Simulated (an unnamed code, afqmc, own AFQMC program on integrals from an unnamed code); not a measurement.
# The cost of calculations on Ge3SiH10

Ge3SiH10 has 14 atoms, and is taken here with a charge of +1 and with spin multiplicity 2. A run at the CCSD(T)/def2-TZVPP level (326 basis functions) finished in 35 s in the unnamed code, on one NVIDIA H100 GPU and 1 thread of an AMD EPYC 7R13 (Zen 3).

Neighbour distances: Ge–Ge 2.43 Å, Ge–Si 2.39 Å, Ge–H 1.54 Å, Si–H 1.50 Å. The geometry need not be a minimum. Single points, run with the unnamed code. Settings: unrestricted. Hardware for each run: one NVIDIA H100 GPU and 1 thread of an AMD EPYC 7R13 (Zen 3).

| Method | Basis | Energy (hartree) | Correlation energy (hartree) | Wall time | Notes |
| --- | --- | --- | --- | --- | --- |
| PBE | def2-TZVP (241 functions) | −6525.06907 | – | 5.5 s |  |
| r²SCAN | def2-TZVP (241 functions) | −6526.12736 | – | 6.0 s |  |
| B3LYP | def2-TZVP (241 functions) | −6526.35258 | – | 3.3 s |  |
| PBE0 | def2-TZVP (241 functions) | −6525.26613 | – | 4.3 s |  |
| ωB97M-V | def2-TZVP (241 functions) | −6525.76483 | – | 9.5 s |  |
| B2PLYP | def2-TZVP (241 functions) | −6524.78876 | – | 4.8 s | 47 frozen orbitals |
| MP2 | def2-QZVPP (637 functions) | −6521.17780 | −0.50090 | 16 s | 47 frozen orbitals |
| CCSD(T) | def2-TZVPP (326 functions) | −6521.11760 | −0.57698 | 35 s | 47 frozen orbitals |

No ratio to PBE/def2-TZVP is drawn for the higher levels, because of different settings or searches for a lower state.

The geometry is the same as above. Single point, run with afqmc (an in-house AFQMC program). Settings: def2-SVP (164 functions); unrestricted; 25 correlated electrons; integrals made beforehand. AFQMC/CISD (phaseless, with the CISD trial state; statistical error 0.32 millihartree) result: energy −6520.12564 hartree.

The CCSD(T)/def2-TZVPP run was launched with `dft run in.yaml --threads 1 --pin off --events-out ev --progress --plain --max-ram 24576MiB --backend cuda --devices 0, --max-vram 18GiB`.

Times are wall-clock times, each measured once on a host shared with other jobs, which makes it rough. Other jobs may have used the GPU too. The unnamed code was a development build of December 2026, and later builds may differ in speed. Unless noted, its times include a search for a lower state from other starts. Results belong to these settings; their convergence is not shown here.
